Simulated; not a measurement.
# Al8N8: results and run times by method

Al8N8 has 16 atoms, and is taken here as neutral and with spin multiplicity 3, which need not be its ground state. A run at the PBE0-D4/def2-TZVP level (544 basis functions) finished in 20 s, on one NVIDIA H100 GPU and 2 threads of an AMD EPYC 7R13 (Zen 3).

Neighbour distances: Al–Al 2.58 to 2.70 Å, Al–N 1.79 to 2.06 Å. Single points, run with an electronic-structure code. Settings: def2-TZVP (544 functions); unrestricted; no search from other starts; density fitting. Each one ran with one NVIDIA H100 GPU and 2 threads of an AMD EPYC 7R13 (Zen 3).
- PBE-D4 (started from an earlier run): 15 s; energy −2376.43394 hartree
- PBE0-D4: 20 s; energy −2376.56706 hartree

No ratio is drawn from the two times, since the runs differ in settings. ⟨S²⟩ of the unrestricted determinant reaches 3.86, against 2.00 for a pure spin state.

The PBE0-D4 run was launched with `dft run in.yaml --threads 2 --pin off --events-out ev --progress --plain --max-ram 22528MiB --backend cuda --devices 0, --max-vram 18GiB`.

Times are wall-clock times, each measured once on a host shared with other jobs, which makes it rough. Other jobs may have used the GPU too. The times of the program are those of a development build of December 2026. The results hold for the settings shown, and need not be converged.
